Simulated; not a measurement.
# How long does CCSD(T) take for C4H8OS2?

C4H8OS2 (SMILES CSSC(C)C=O) has 15 atoms, and is taken here as neutral and with spin multiplicity 1. A run at the CCSD(T)/def2-SVP level (146 basis functions) took 30 s, on 4 threads of an Intel Xeon Platinum 8175M (Skylake). Every run below took under a minute.

Neighbour distances include: S–S 2.06 Å, C–S 1.81 to 1.85 Å, C–O 1.20 Å, C–C 1.51 Å. Single points, computed with an electronic-structure code. Hardware for each run: 4 threads of an Intel Xeon Platinum 8175M (Skylake).
- MP2 (def2-TZVPP, 351 functions; 15 frozen orbitals): 12 s; energy −1027.41970 hartree, correlation energy −1.25948 hartree
- CCSD(T) (def2-SVP, 146 functions; 15 frozen orbitals): 30 s; energy −1026.72023 hartree, correlation energy −1.10699 hartree

No cost ratio is given, since the runs differ in settings.

Another geometry was used too. Neighbour distances include: S–S 2.02 Å, C–S 1.83 to 1.87 Å, C–O 1.20 Å, C–C 1.50 to 1.52 Å. Single point, computed with an electronic-structure code. Settings: def2-SVP (146 functions); no search from other starts. r²SCAN-D4 took 1.8 s on 4 threads of an Intel Xeon Platinum 8175M (Skylake). Result: energy −1028.22717 hartree.

The CCSD(T)/def2-SVP run was launched with `dft run input.yaml --threads 4 --pin off --max-ram 7830MiB --events-out events.jsonl --progress --plain --runs-dir runs`.

Times are wall-clock times, each measured once on a host shared with other jobs, which makes it rough. The program was a development build of December 2026, and later builds may differ in speed. Unless noted, its times include a search for a lower state from other starts. The results hold for the settings shown, and need not be converged.
